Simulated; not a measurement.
# NaGa47O72: results and run times by method

The system is a supercell of composition NaGa47O72 with a charge of −1 per cell. A run at the HSE06 level (120 atoms, 1×1×1 shifted k mesh) finished in 2.4 min, on one NVIDIA GB200 GPU and 8 threads of an Arm Neoverse V2.

Cell: 120 atoms, edges of 12.277, 9.142 and 11.621 Å, angles of 90°, 103.7° and 90°, 10.56 Å³ per atom. Single point with forces, populations and analysis of states, computed with an electronic-structure code. Settings: plane waves to 420 eV with PAW; a 1×1×1 shifted k mesh; spin-polarised; symmetry off. HSE06 took 2.4 min on one NVIDIA GB200 GPU and 8 threads of an Arm Neoverse V2. Result: gap 0.34 eV, largest force 0.277 eV/Å, net moment 1.00 μB.

Starting cell: 120 atoms, edges of 12.277, 9.142 and 11.621 Å, angles of 90°, 103.7° and 90°, 10.56 Å³ per atom. Its atoms' positions may differ from those above. Relaxation of the atoms, computed with an electronic-structure code. Further output: populations. Settings: plane waves to 420 eV with PAW; a 1×1×1 shifted k mesh; spin-polarised; symmetry off. PBEsol took 11 s on one NVIDIA GB200 GPU and 8 threads of an Arm Neoverse V2. Result: gap 0.04 eV, net moment 1.00 μB.

The HSE06 run was launched with `dft run in.yaml --threads 8 --pin off --max-ram 118750MiB --runs-dir r --events-out ev --progress --plain --backend cuda --devices 0, --max-vram 170GiB`.

Each time is the wall time of a single run on a host shared with other jobs, which makes it rough. Other jobs may have used the GPU too. The program was a development build of December 2026, and later builds may differ in speed. With spin, its times can include a search for a lower state. Gaps lie between the cell's highest filled and lowest empty level on the k mesh. Results belong to these settings; their convergence is not shown here.
